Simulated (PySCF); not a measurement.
# How long does TPSSh take for C4H4HoN4?

C4H4HoN4 has 13 atoms, and is taken here with a charge of +3 and with spin multiplicity 1. A run at the TPSSh level (165 basis functions) finished in 13 s in PySCF, on 4 threads of an Arm Neoverse V1, building on an earlier run. Every run below took under a minute.

Neighbour distances: Ho–N 2.33 Å, C–N 1.16 Å, C–H 1.10 Å. Single points with forces, run with PySCF 2.14.0. Settings: Ho lcecp-1-SVP with ECP56, N def2-SVP, C def2-SVP, H def2-SVP (165 functions); density fitting; 10 f electrons in the core, outside the multiplicity; started from an earlier run. Hardware for each run: 4 threads of an Arm Neoverse V1.
- BLYP: 8.3 s; energy −410.06316 hartree, HOMO–LUMO gap 6.14 eV
- TPSSh: 13 s; energy −410.19288 hartree, HOMO–LUMO gap 7.41 eV

No ratio is drawn from the two times, because of a start from an earlier run.

The TPSSh run was launched with `OMP_NUM_THREADS=4 python run.py`.

Times are wall-clock times, each measured once on a shared host, where other jobs can slow it. Results belong to these settings; their convergence is not shown here.
